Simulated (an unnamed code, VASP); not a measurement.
The cost of calculations on Pt3ZnS4

The system is a crystal of composition Pt3ZnS4. A relaxation of cell and atoms at the r²SCAN+rVV10 level (8 atoms, 8×8×8 k mesh) finished in 2.4 min in the unnamed code, on 4 threads of an Arm Neoverse V1.

Starting cell: 8 atoms, space group R3m, edges of 12.990 Å, angles of 16.4°, 18.98 Å³ per atom. Relaxation of cell and atoms, run with the unnamed code. Settings: plane waves to 500 eV with PAW; an 8×8×8 k mesh; no spin polarisation. r²SCAN+rVV10 took 2.4 min on 4 threads of an Arm Neoverse V1. Result: relaxed volume 19.15 Å³/atom, no gap.

The cell is the same as at the start above. Single point with forces, stress and fields on a grid, run with VASP 6.6.1. Settings: plane waves to 500 eV with PAW (Pt, S, Zn); a 6×6×6 k mesh; no spin polarisation; PBEsol, with 1 MPI rank on an AMD EPYC (Zen 5). Result: no gap, pressure 0.1 GPa, largest force 0.018 eV/Å.

The r²SCAN+rVV10 run was launched with:
    dft run input.yaml --threads 4 --pin off --max-ram 4608MiB --backend cpu --events-out ev --progress --plain --runs-dir out

Each time is the wall time of a single run on a shared host, where other jobs can slow it. The times of the unnamed code are those of a development build of December 2026. The results hold for the settings shown, and need not be converged.
